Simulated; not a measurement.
# What MP2 and CCSD(T) cost for C6H3Li3

C6H3Li3 has 12 atoms, and is taken here as neutral and with spin multiplicity 1. A run at the CCSD(T)/def2-SVP level (126 basis functions) needed 18 s, on 2 threads of an Intel Xeon Platinum 8488C (Sapphire Rapids). Every run below took under a minute.

Neighbour distances include: C–C 1.22 to 1.37 Å, Li–C 2.01 to 2.34 Å, Li–Li 2.86 to 3.03 Å, C–H 1.07 to 1.08 Å. Single points, run with an electronic-structure code. Hardware for each run: 2 threads of an Intel Xeon Platinum 8488C (Sapphire Rapids).

| Method | Basis | Energy (hartree) | Correlation energy (hartree) | Wall time | Notes |
| --- | --- | --- | --- | --- | --- |
| MP2 | def2-TZVPP (285 functions) | −252.33929 | −1.04455 | 6.9 s | 6 frozen orbitals |
| CCSD(T) | def2-SVP (126 functions) | −251.88166 | −0.86507 | 18 s | 6 frozen orbitals |

No ratio is drawn from the two times, since the runs differ in settings.

The CCSD(T)/def2-SVP run was launched with `dft run input.yaml --threads 2 --pin off --max-ram 4350MiB --events-out events.jsonl --progress --plain --runs-dir runs`.

Times are wall-clock times, each measured once on a shared host, where other jobs can slow it. The times of the program are those of a development build of December 2026. Unless noted, its times include a search for a lower state from other starts. Results belong to these settings; their convergence is not shown here.
